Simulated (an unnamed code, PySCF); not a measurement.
# C3H8BN at 3 levels of theory: results, times and hardware

C3H8BN (SMILES C[BH2-][N+]#CC) has 13 atoms, and is taken here as neutral and with spin multiplicity 1. A TDDFT calculation at the PBE0/def2-SVPD level (164 basis functions) took 29 s in PySCF, on 1 thread of an Arm Neoverse N1.

Neighbour distances include: C–N 1.15 Å, B–N 1.47 Å, C–C 1.43 Å, B–C 1.64 Å. TDDFT calculations with polarisability, computed with PySCF 2.14.0 (with in-house routines). Settings: density fitting. Each one ran with 1 thread of an Arm Neoverse N1.
- OLYP (6-31++G**, 138 functions; 6 singlets; Tamm–Dancoff; continuum solvent, methanol): 13 s; lowest singlet excitation 5.48 eV, HOMO–LUMO gap 5.44 eV
- PBE0 (def2-SVPD, 164 functions; 6 singlets and 2 triplets): 29 s; lowest singlet excitation 5.48 eV, HOMO–LUMO gap 6.94 eV

No cost ratio is given, since the runs differ in settings.

Another geometry was used too. Neighbour distances include: C–N 1.15 Å, C–C 1.43 Å, B–N 1.47 Å, B–C 1.64 Å. Single point, run with the unnamed code. Settings: def2-SVP (110 functions); no search from other starts. r²SCAN-D4 result: energy −198.43957 hartree.

The r²SCAN-D4/def2-SVP run was launched with `dft run input.yaml --threads 2 --pin off --max-ram 4350MiB --events-out events.jsonl --progress --plain --runs-dir runs`.

Times are wall-clock times, each measured once on a shared host, where other jobs can slow it. The unnamed code was a development build of December 2026. Results belong to these settings; their convergence is not shown here.
